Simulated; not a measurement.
# The cost of calculations on C4H5NOS2

C4H5NOS2 (SMILES CS(=O)c1nccs1) has 13 atoms, and is taken here as neutral and with spin multiplicity 1. A run at the r²SCAN-D4/def2-SVP level (145 basis functions) took 2.3 s, on 4 threads of an Arm Neoverse V1. Every run below took under ten seconds.

Neighbour distances include: S–O 1.46 Å, C–S 1.72 to 1.85 Å, C–N 1.29 to 1.35 Å, C–C 1.36 Å. Single points, computed with an electronic-structure code. Each run used 4 threads of an Arm Neoverse V1.

| Method | Basis | Energy (hartree) | Wall time | Notes |
| --- | --- | --- | --- | --- |
| r²SCAN-D4 | def2-SVP (145 functions) | −1081.05721 | 2.3 s | no search from other starts |
| HF | STO-3G (53 functions) | −1066.26594 | 0.26 s |  |

No cost ratio is given, since the runs differ in settings.

The r²SCAN-D4/def2-SVP run was launched with `dft run input.yaml --threads 4 --pin off --max-ram 7830MiB --events-out events.jsonl --progress --plain --runs-dir runs`.

Times are wall-clock times, each measured once on a shared host, where other jobs can slow it. The times of the program are those of a development build of December 2026. Unless noted, its times include a search for a lower state from other starts. The results hold for the settings shown, and need not be converged.
